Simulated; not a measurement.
# Cr2Al3: results and run times by method

The system is a crystal of composition Cr2Al3. A run at the r²SCAN level (5 atoms, 12×12×6 k mesh) finished in 1.9 min, on 1 thread of an Intel Xeon at 2.7 GHz.

Starting cell: 5 atoms, space group P-6m2, edges of 3.296, 3.296 and 8.312 Å, angles of 90°, 90° and 120°, 15.64 Å³ per atom. Relaxation of cell and atoms, run with an electronic-structure code. Further output: populations. Settings: plane waves to 420 eV with PAW; a 6×6×2 k mesh; spin-polarised. PBE took 2.6 min on 1 thread of an Intel Xeon at 2.7 GHz. Result: relaxed volume 23.98 Å³/atom, no gap, net moment 7.65 μB.

Another cell: 5 atoms, space group P-6m2, edges of 4.242, 4.242 and 5.217 Å, angles of 90°, 90° and 120°, 16.26 Å³ per atom. Single point with forces, stress and populations, run with an electronic-structure code. Settings: plane waves to 500 eV with PAW; a 12×12×6 k mesh; spin-polarised. r²SCAN took 1.9 min on 1 thread of an Intel Xeon at 2.7 GHz. Result: no gap, pressure 3.0 GPa, largest force 0.040 eV/Å, net moment 0.73 μB.

The r²SCAN run was launched with `dft run input.yaml --threads 1 --pin off --max-ram 2560MiB --backend cpu --events-out ev --progress --plain --runs-dir out`.

Each time is the wall time of a single run on a host shared with other jobs, which makes it rough. The times of the program are those of a development build of December 2026. With spin, its times can include a search for a lower state. Some runs may not have reached the lowest state. The results hold for the settings shown, and need not be converged.
